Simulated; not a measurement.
# C4H7FO3 at 2 levels of theory: results, times and hardware

C4H7FO3 (SMILES OCC1(F)OCCO1) has 15 atoms, and is taken here as neutral and with spin multiplicity 1. A run at the r²SCAN-D4/def2-SVP level (147 basis functions) finished in 1.8 s, on 4 threads of an Arm Neoverse V1. Every run below took under ten seconds.

Neighbour distances include: C–F 1.42 Å, C–O 1.36 to 1.43 Å, C–C 1.53 to 1.54 Å, O–H 0.97 Å. Single points, computed with an electronic-structure code. Hardware for each run: 4 threads of an Arm Neoverse V1.

| Method | Basis | Energy (hartree) | Wall time | Notes |
| --- | --- | --- | --- | --- |
| r²SCAN-D4 | def2-SVP (147 functions) | −481.53246 | 1.8 s | no search from other starts |
| HF | STO-3G (47 functions) | −473.28356 | 0.20 s |  |

No ratio is drawn from the two times, since the runs differ in settings.

The r²SCAN-D4/def2-SVP run was launched with `dft run input.yaml --threads 4 --pin off --max-ram 7830MiB --events-out events.jsonl --progress --plain --runs-dir runs`.

Each time is the wall time of a single run on a shared host, where other jobs can slow it. The program was a development build of December 2026, and later builds may differ in speed. Unless noted, its times include a search for a lower state from other starts. Results belong to these settings; their convergence is not shown here.
